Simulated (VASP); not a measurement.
# Si31C32 at 2 levels of theory: results, times and hardware

The system is a supercell of composition Si31C32. A run at the HSE06 level (63 atoms, 1×1×1 k mesh) finished in 21 min in VASP, on one NVIDIA H100 GPU and 4 MPI ranks on an AMD EPYC 7R13 (Zen 3).

Cell: 63 atoms, edges of 8.714 Å, angles of 90°, 10.50 Å³ per atom. Single points with forces, stress and populations, computed with VASP 6.6.1. Settings: plane waves to 520 eV with PAW (C, Si); a 1×1×1 k mesh; spin-polarised.

| Method | Gap (eV) | Pressure (GPa) | Largest force (eV/Å) | Net moment (μB) | Wall time | Hardware | Notes |
| --- | --- | --- | --- | --- | --- | --- | --- |
| PBEsol | – | 1.4 | 0.262 | 2.00 | 9.5 min | 1 MPI rank, Intel Xeon Platinum 8259CL (Cascade Lake) |  |
| HSE06 | 1.41 | −0.5 | 0.299 | 2.00 | 21 min | 1 × NVIDIA H100 + 4 MPI ranks, AMD EPYC 7R13 (Zen 3) | PRECFOCK = Fast |

No cost ratio is given, since the runs differ in hardware and settings. The time of HSE06 includes a first step with PBE, which took 7.3 min. A busy host probably lengthened the run of HSE06.

Each step of the HSE06 run was launched with `mpirun -np 4 vasp_gam > vasp.out`.

Each time is the wall time of a single run on a shared host, where other jobs can slow it. Other jobs may have used the GPU too. Gaps lie between the cell's highest filled and lowest empty level on the k mesh. The 1×1×1 mesh is coarse, and a denser one would cost more. Results belong to these settings; their convergence is not shown here.
